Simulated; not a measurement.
# The cost of calculations on C6H7Al

C6H7Al (SMILES CC1=C(C#[C][AlH2])C1) has 14 atoms, and is taken here as neutral and with spin multiplicity 1. A run at the r²SCAN-D4/def2-SVP level (137 basis functions) finished in 1.6 s, on 4 threads of an Arm Neoverse V1.

Neighbour distances: Al–C 1.93 Å, C–C 1.23 to 1.52 Å, Al–H 1.55 Å, C–H 1.09 Å. Single points, computed with an electronic-structure code. Each run used 4 threads of an Arm Neoverse V1.

| Method | Basis | Energy (hartree) | Wall time | Notes |
| --- | --- | --- | --- | --- |
| r²SCAN-D4 | def2-SVP (137 functions) | −474.71548 | 1.6 s | no search from other starts |
| HF | STO-3G (46 functions) | −467.34951 | 0.16 s |  |

No ratio is drawn from the two times, since the runs differ in settings.

The r²SCAN-D4/def2-SVP run was launched with `dft run input.yaml --threads 4 --pin off --max-ram 7830MiB --events-out events.jsonl --progress --plain --runs-dir runs`.

Times are wall-clock times, each measured once on a shared host, where other jobs can slow it. The program was a development build of December 2026, and later builds may differ in speed. Unless noted, its times include a search for a lower state from other starts. The results hold for the settings shown, and need not be converged.
